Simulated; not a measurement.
# What r²SCAN and PBE0 cost for C6H7F

C6H7F (SMILES CC1=CCC=C1F) has 14 atoms, and is taken here as neutral and with spin multiplicity 3, which need not be its ground state. A run at the PBE0/def2-SVPD level (199 basis functions) took 9.3 s, on 4 threads of an Arm Neoverse V1. Every run below took under ten seconds.

Neighbour distances: C–F 1.34 Å, C–C 1.35 to 1.51 Å, C–H 1.09 to 1.11 Å. Single point, computed with an electronic-structure code. Settings: def2-SVPD (199 functions); unrestricted. PBE0 took 9.3 s on 4 threads of an Arm Neoverse V1. Result: energy −331.94288 hartree.

Another geometry was used too. Neighbour distances: C–F 1.34 Å, C–C 1.34 to 1.49 Å, C–H 1.07 to 1.09 Å. Single point, computed with an electronic-structure code. Settings: def2-SVP (133 functions); unrestricted; no search from other starts. r²SCAN-D4 took 4.2 s on 4 threads of an Arm Neoverse V1. Result: energy −332.11485 hartree.

The PBE0/def2-SVPD run was launched with `dft run input.yaml --threads 4 --pin off --max-ram 7830MiB --events-out events.jsonl --progress --plain --runs-dir runs`.

Each time is the wall time of a single run on a host shared with other jobs, which makes it rough. The times of the program are those of a development build of December 2026. Unless noted, its times include a search for a lower state from other starts. The results hold for the settings shown, and need not be converged.
